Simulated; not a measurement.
# Timings for C4H12Cl4O2Si: PBE, CCSD(T) and more

C4H12Cl4O2Si has 23 atoms, and is taken here as neutral and with spin multiplicity 1. A run at the CCSD(T)/def2-SVP level (234 basis functions) took 5.0 s, on one NVIDIA H100 GPU and 2 threads of an AMD EPYC 7R13 (Zen 3), building on an earlier run.

Neighbour distances: Si–Cl 2.17 to 2.18 Å, Si–O 1.98 Å, C–O 1.44 Å, C–H 1.09 to 1.10 Å. Single points, run with an electronic-structure code. Settings: no search from other starts; started from an earlier run. Hardware for each run: one NVIDIA H100 GPU and 2 threads of an AMD EPYC 7R13 (Zen 3).

| Method | Basis | Energy (hartree) | Correlation energy (hartree) | HOMO–LUMO gap (eV) | Dipole (D) | Wall time | Notes |
| --- | --- | --- | --- | --- | --- | --- | --- |
| PBE-D4 | def2-TZVP (443 functions) | −2439.45957 | – | 4.31 | – | 2.6 s | density fitting |
| r²SCAN-D4 | def2-TZVP (443 functions) | −2440.41408 | – | 4.95 | 0.35 | 3.5 s | density fitting; also forces |
| BHLYP-D4 | def2-TZVP (443 functions) | −2440.57213 | – | 8.95 | – | 2.3 s | density fitting |
| PBE0-D4 | def2-TZVP (443 functions) | −2439.66161 | – | 6.65 | 0.36 | 3.4 s | density fitting; also forces |
| r²SCAN0-D4 | def2-TZVP (443 functions) | −2440.36253 | – | 7.06 | – | 2.7 s | density fitting |
| B2PLYP | def2-TZVP (443 functions) | −2439.81126 | – | – | – | 3.8 s | 31 frozen orbitals; density fitting |
| MP2 | def2-TZVP (443 functions) | −2437.47768 | −2.06443 | – | – | 3.3 s | 31 frozen orbitals |
| RPA@PBE | def2-TZVP (443 functions) | −2438.62237 | −3.34580 | – | – | 5.5 s | 31 frozen orbitals |
| CCSD(T) | def2-SVP (234 functions) | −2436.10600 | −1.76619 | – | – | 5.0 s | 31 frozen orbitals |

No ratio to PBE-D4/def2-TZVP is drawn for the higher levels, because of different settings or a start from an earlier run.

The CCSD(T)/def2-SVP run was launched with `dft run in.yaml --threads 2 --pin off --events-out ev --progress --plain --max-ram 22528MiB --backend cuda --devices 0, --max-vram 18GiB`.

Each time is the wall time of a single run on a shared host, where other jobs can slow it. Other jobs may have used the GPU too. The times of the program are those of a development build of December 2026. Results belong to these settings; their convergence is not shown here.
